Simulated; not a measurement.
# Si2OClF at 2 levels of theory: results, times and hardware

Si2OClF has 5 atoms, and is taken here with a charge of +1 and with spin multiplicity 2. A run at the r²SCAN-D4/def2-SVP level (82 basis functions) finished in 2.1 s, on 1 thread of an Intel Xeon 6975P-C (Granite Rapids). Every run below took under ten seconds.

Neighbour distances: Si–Cl 1.96 Å, Si–F 1.59 Å, Si–O 1.51 Å. No bond of normal length joins SiClF and SiO, which come within 2.37 Å. Single points, run with an electronic-structure code. Settings: unrestricted. Each run used 1 thread of an Intel Xeon 6975P-C (Granite Rapids).

| Method | Basis | Energy (hartree) | Wall time | Notes |
| --- | --- | --- | --- | --- |
| r²SCAN-D4 | def2-SVP (82 functions) | −1213.35801 | 2.1 s | no search from other starts |
| HF | STO-3G (37 functions) | −1197.43009 | 1.5 s |  |

No ratio is drawn from the two times, since the runs differ in settings.

The r²SCAN-D4/def2-SVP run was launched with `dft run input.yaml --threads 1 --pin off --max-ram 2610MiB --events-out events.jsonl --progress --plain --runs-dir runs`.

Times are wall-clock times, each measured once on a host shared with other jobs, which makes it rough. The times of the program are those of a development build of December 2026. Unless noted, its times include a search for a lower state from other starts. Results belong to these settings; their convergence is not shown here.
